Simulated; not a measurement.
# What HF and r²SCAN cost for CuSi2HCl

CuSi2HCl has 5 atoms, and is taken here with a charge of +1 and with spin multiplicity 1. A run at the r²SCAN-D4/def2-SVP level (90 basis functions) finished in 1.9 s, on 2 threads of an Intel Xeon Platinum 8259CL (Cascade Lake).

Neighbour distances include: Cu–Cl 2.27 Å, Cu–Si 2.37 to 2.97 Å, Si–Cl 2.24 Å, Si–Si 2.27 Å. Single points, computed with an electronic-structure code. Hardware for each run: 2 threads of an Intel Xeon Platinum 8259CL (Cascade Lake).

| Method | Basis | Energy (hartree) | HOMO–LUMO gap (eV) | Wall time | Notes |
| --- | --- | --- | --- | --- | --- |
| r²SCAN-D4 | def2-SVP (90 functions) | −2679.35313 | 0.74 | 1.9 s | no search from other starts |
| HF | STO-3G (46 functions) | −2646.43871 | – | 4.5 s |  |

No cost ratio is given, since the runs differ in settings.

The r²SCAN-D4/def2-SVP run was launched with `dft run input.yaml --threads 2 --pin off --max-ram 4350MiB --events-out events.jsonl --progress --plain --runs-dir runs`.

Each time is the wall time of a single run on a shared host, where other jobs can slow it. The times of the program are those of a development build of December 2026. Unless noted, its times include a search for a lower state from other starts. Results belong to these settings; their convergence is not shown here.
